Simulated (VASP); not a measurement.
# Cu2B at 2 levels of theory: results, times and hardware

The system is a crystal of composition Cu2B. A relaxation of cell and atoms at the r²SCAN level (3 atoms, 6×6×6 k mesh) finished in 25 min in VASP, with 1 MPI rank on an AMD EPYC (Zen 5).

Starting cell: 3 atoms, space group P6/mmm, edges of 3.179, 3.179 and 3.432 Å, angles of 90°, 90° and 120°, 10.01 Å³ per atom. Relaxations of cell and atoms, computed with VASP 6.6.1. Settings: a 6×6×6 k mesh; no spin polarisation.
- PBE (plane waves to 600 eV with PAW (B, Cu)): 2.9 min with 1 MPI rank on an Intel Xeon; relaxed volume 10.43 Å³/atom, no gap
- r²SCAN (plane waves to 660 eV with PAW (B, Cu)): 25 min with 1 MPI rank on an AMD EPYC (Zen 5); relaxed volume 10.11 Å³/atom, no gap

No ratio is drawn from the two times, since the runs differ in hardware and settings. The time of r²SCAN includes a first relaxation with PBE, which took 3.0 min.

Each step of the r²SCAN run was launched with `mpirun -np 1 vasp_std > vasp.out`.

Each time is the wall time of a single run on a host shared with other jobs, which makes it rough. The results hold for the settings shown, and need not be converged.
